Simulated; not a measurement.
# The cost of calculations on C2H10OSSi3

C2H10OSSi3 (SMILES C=C[SiH](O[SiH3])[SiH2]S) has 17 atoms, and is taken here as neutral and with spin multiplicity 1. A run at the CCSD(T)/def2-SVP level (164 basis functions) needed 33 s, on 4 threads of an Arm Neoverse V2. Every run below took under a minute.

Neighbour distances include: Si–S 2.18 Å, Si–Si 2.35 Å, Si–O 1.66 to 1.67 Å, Si–C 1.87 Å. Single points, computed with an electronic-structure code. Each run used 4 threads of an Arm Neoverse V2.

| Method | Basis | Energy (hartree) | Correlation energy (hartree) | Wall time | Notes |
| --- | --- | --- | --- | --- | --- |
| MP2 | def2-TZVPP (401 functions) | −1422.06643 | −1.10119 | 12 s | 23 frozen orbitals |
| CCSD(T) | def2-SVP (164 functions) | −1421.31769 | −0.99105 | 33 s | 23 frozen orbitals |

No cost ratio is given, since the runs differ in settings.

Another geometry was used too. Neighbour distances include: Si–S 2.16 Å, Si–Si 2.31 Å, Si–O 1.62 Å, Si–C 1.89 Å. Single point, run with an electronic-structure code. Settings: def2-SVP (164 functions); no search from other starts. r²SCAN-D4 took 2.6 s on 4 threads of an Arm Neoverse V2. Result: energy −1423.48107 hartree.

The CCSD(T)/def2-SVP run was launched with `dft run input.yaml --threads 4 --pin off --max-ram 7830MiB --events-out events.jsonl --progress --plain --runs-dir runs`.

Each time is the wall time of a single run on a host shared with other jobs, which makes it rough. The times of the program are those of a development build of December 2026. Unless noted, its times include a search for a lower state from other starts. Results belong to these settings; their convergence is not shown here.
